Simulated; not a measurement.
# Timings for WBr5: PBE, PBE0 and more

WBr5 has 6 atoms, and is taken here with a charge of +1 and with spin multiplicity 3, which need not be its ground state. A run at the PBE0-D4/def2-SVP level (192 basis functions) took 35 s, on 4 threads of an Arm Neoverse V2. Every run below took under a minute.

Neighbour distances: W–Br 2.41 to 2.50 Å. Single points, run with an electronic-structure code. Settings: def2-SVP (192 functions); unrestricted; no search from other starts; core potential. Hardware for each run: 4 threads of an Arm Neoverse V2.

| Method | Energy (hartree) | Wall time | Notes |
| --- | --- | --- | --- |
| BLYP-D4 | −12936.33589 | 20 s | started from an earlier run |
| PBE-D4 | −12934.32091 | 21 s | started from an earlier run |
| PBE0-D4 | −12934.67214 | 35 s |  |

No ratio to PBE-D4 is drawn for PBE0-D4, since the runs differ in settings.

The PBE0-D4 run was launched with `dft run in.yaml --threads 4 --pin off --events-out ev --progress --plain --max-ram 4787MiB`.

Each time is the wall time of a single run on a host shared with other jobs, which makes it rough. The program was a development build of December 2026, and later builds may differ in speed. Results belong to these settings; their convergence is not shown here.
